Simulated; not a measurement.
# C2H5OSi: results and run times by method

C2H5OSi has 9 atoms, and is taken here with a charge of +1 and with spin multiplicity 1. A run at the CCSD(T)/def2-TZVPP level (205 basis functions) took 42 s, on 2 threads of an Intel Xeon. Every run below took under a minute.

Neighbour distances: Si–C 1.93 Å, C–O 1.21 to 1.28 Å, Si–H 1.48 Å, C–H 1.08 Å. Single points, run with an electronic-structure code. Settings: def2-TZVPP (205 functions). Each run used 2 threads of an Intel Xeon.
- PBE-D4: 2.3 s; energy −443.22466 hartree
- r²SCAN-D4: 3.5 s; energy −443.43597 hartree
- B3LYP-D4: 2.5 s; energy −443.58200 hartree
- PBE0-D4: 2.6 s; energy −443.24377 hartree, HOMO–LUMO gap 4.26 eV
- ωB97M-V: 6.5 s; energy −443.45092 hartree
- CCSD(T) (8 frozen orbitals): 42 s; energy −442.79401 hartree, correlation energy −0.73432 hartree

With matching settings and hardware, r²SCAN-D4 took about 1.5 times as long as PBE-D4, ωB97M-V about 2.9 times and CCSD(T) about 19 times.

The CCSD(T) run was launched with `dft run in.yaml --threads 2 --pin off --events-out ev --progress --plain --max-ram 4352MiB`.

Each time is the wall time of a single run on a shared host, where other jobs can slow it. The times of the program are those of a development build of December 2026. Unless noted, its times include a search for a lower state from other starts. The results hold for the settings shown, and need not be converged.
